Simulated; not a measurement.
# Timings for C5H8AlN: MP2 and CCSD(T)

C5H8AlN has 15 atoms, and is taken here as neutral and with spin multiplicity 1. A run at the CCSD(T)/def2-SVP level (142 basis functions) took 25 s, on 4 threads of an Arm Neoverse V1.

Neighbour distances include: Al–C 2.04 to 2.25 Å, C–N 1.16 Å, C–C 1.37 to 1.53 Å, Al–H 1.58 Å. Single points, run with an electronic-structure code. Hardware for each run: 4 threads of an Arm Neoverse V1.

| Method | Basis | Energy (hartree) | Correlation energy (hartree) | Wall time | Notes |
| --- | --- | --- | --- | --- | --- |
| MP2 | def2-TZVPP (340 functions) | −491.50328 | −1.08756 | 9.9 s | 11 frozen orbitals |
| CCSD(T) | def2-SVP (142 functions) | −491.04515 | −0.99176 | 25 s | 11 frozen orbitals |

No cost ratio is given, since the runs differ in settings.

The CCSD(T)/def2-SVP run was launched with `dft run input.yaml --threads 4 --pin off --max-ram 7830MiB --events-out events.jsonl --progress --plain --runs-dir runs`.

Times are wall-clock times, each measured once on a shared host, where other jobs can slow it. The program was a development build of December 2026, and later builds may differ in speed. Unless noted, its times include a search for a lower state from other starts. The results hold for the settings shown, and need not be converged.
